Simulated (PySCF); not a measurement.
# Timings for C5H11NOSi2: ωB97X-D and PBE0

C5H11NOSi2 (SMILES C[SiH2][SiH](N)c1ccco1) has 20 atoms, and is taken here as neutral and with spin multiplicity 1. An NMR calculation at the PBE0/pcSseg-1 level (222 basis functions) needed 41 s in PySCF, on 1 thread of an Intel Xeon Platinum 8488C (Sapphire Rapids).

Neighbour distances include: Si–Si 2.34 Å, Si–N 1.73 Å, Si–C 1.87 to 1.89 Å, C–O 1.34 to 1.37 Å. NMR calculations, run with PySCF 2.14.0 (with in-house routines). Settings: pcSseg-1 (222 functions); density fitting. Hardware for each run: 1 thread of an Intel Xeon Platinum 8488C (Sapphire Rapids).

| Method | Mean C shielding (ppm) | Mean H shielding (ppm) | HOMO–LUMO gap (eV) | Wall time | Notes |
| --- | --- | --- | --- | --- | --- |
| PBE0 | 74.9 | 27.96 | 6.19 | 41 s | continuum solvent, tetrahydrofuran |
| ωB97X-D | 74.4 | 28.24 | 9.66 | 50 s |  |

No ratio is drawn from the two times, since the runs differ in settings.

Times are wall-clock times, each measured once on a shared host, where other jobs can slow it. The results hold for the settings shown, and need not be converged.
